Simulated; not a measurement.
# How long does r²SCAN take for Ga2P2H?

Ga2P2H has 5 atoms, and is taken here with a charge of −1 and with spin multiplicity 1. A run at the r²SCAN-D4/def2-SVPD level (132 basis functions) finished in 1.6 s, on 2 threads of an Intel Xeon 6975P-C (Granite Rapids). Every run below took under ten seconds.

Neighbour distances: Ga–P 2.57 to 2.58 Å, P–P 2.06 Å. No bond of normal length joins Ga2P2 and H, which come within 2.54 Å. Single points, run with an electronic-structure code. Each run used 2 threads of an Intel Xeon 6975P-C (Granite Rapids).
- r²SCAN-D4 (def2-SVPD, 132 functions; no search from other starts): 1.6 s; energy −4532.27287 hartree, HOMO–LUMO gap 0.52 eV
- HF (STO-3G, 55 functions): 2.8 s; energy −4475.80995 hartree

No cost ratio is given, since the runs differ in settings.

The r²SCAN-D4/def2-SVPD run was launched with `dft run input.yaml --threads 2 --pin off --max-ram 4350MiB --events-out events.jsonl --progress --plain --runs-dir runs`.

Each time is the wall time of a single run on a shared host, where other jobs can slow it. The program was a development build of December 2026, and later builds may differ in speed. Unless noted, its times include a search for a lower state from other starts. The results hold for the settings shown, and need not be converged.
